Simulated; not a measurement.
# What r²SCAN and CCSD(T) cost for C4H7GeNS

C4H7GeNS (SMILES Nc1ccs[c]1[GeH3]) has 14 atoms, and is taken here as neutral and with spin multiplicity 1. A run at the CCSD(T)/def2-SVP level (155 basis functions) finished in 2.1 min, on 2 threads of an Intel Xeon at 2.5 GHz (Skylake/Cascade Lake).

Neighbour distances include: Ge–C 1.93 Å, C–S 1.72 to 1.75 Å, C–N 1.39 Å, C–C 1.37 to 1.44 Å. Single points, computed with an electronic-structure code. Each one ran with 2 threads of an Intel Xeon at 2.5 GHz (Skylake/Cascade Lake).
- MP2 (def2-TZVPP, 343 functions; 19 frozen orbitals): 60 s; energy −2684.24465 hartree, correlation energy −1.28667 hartree
- CCSD(T) (def2-SVP, 155 functions; 19 frozen orbitals): 2.1 min; energy −2683.46829 hartree, correlation energy −1.14934 hartree

No ratio is drawn from the two times, since the runs differ in settings.

Another geometry was used too. Neighbour distances include: Ge–C 1.92 Å, C–S 1.71 to 1.74 Å, C–N 1.38 Å, C–C 1.36 to 1.42 Å. Single point, run with an electronic-structure code. Settings: def2-SVP (155 functions); no search from other starts. r²SCAN-D4 took 8.4 s on 2 threads of an Intel Xeon at 2.5 GHz (Skylake/Cascade Lake). Result: energy −2685.87497 hartree, HOMO–LUMO gap 3.96 eV.

The CCSD(T)/def2-SVP run was launched with `dft run input.yaml --threads 2 --pin off --max-ram 5220MiB --events-out events.jsonl --progress --plain --runs-dir runs`.

Times are wall-clock times, each measured once on a shared host, where other jobs can slow it. The program was a development build of December 2026, and later builds may differ in speed. Unless noted, its times include a search for a lower state from other starts. The results hold for the settings shown, and need not be converged.
